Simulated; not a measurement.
# C4H4BFS: results and run times by method

C4H4BFS (SMILES Bc1sccc1F) has 11 atoms, and is taken here as neutral and with spin multiplicity 3, which need not be its ground state. A run at the PBE0/def2-SVPD level (182 basis functions) needed 29 s, on 2 threads of an Intel Xeon at 2.5 GHz (Skylake/Cascade Lake). Every run below took under a minute.

Neighbour distances include: C–S 1.72 to 1.75 Å, C–F 1.33 Å, C–C 1.38 to 1.41 Å, B–C 1.52 Å. Single point, computed with an electronic-structure code. Settings: def2-SVPD (182 functions); unrestricted. PBE0 took 29 s on 2 threads of an Intel Xeon at 2.5 GHz (Skylake/Cascade Lake). Result: energy −676.81231 hartree.

Another geometry was used too. Neighbour distances include: C–S 1.71 to 1.75 Å, C–F 1.34 Å, C–C 1.36 to 1.40 Å, B–C 1.52 Å. Single point, computed with an electronic-structure code. Settings: def2-SVP (122 functions); unrestricted; no search from other starts. r²SCAN-D4 took 18 s on 2 threads of an Intel Xeon at 2.5 GHz (Skylake/Cascade Lake). Result: energy −677.06909 hartree.

The PBE0/def2-SVPD run was launched with `dft run input.yaml --threads 2 --pin off --max-ram 5220MiB --events-out events.jsonl --progress --plain --runs-dir runs`.

Each time is the wall time of a single run on a shared host, where other jobs can slow it. The times of the program are those of a development build of December 2026. Unless noted, its times include a search for a lower state from other starts. Results belong to these settings; their convergence is not shown here.
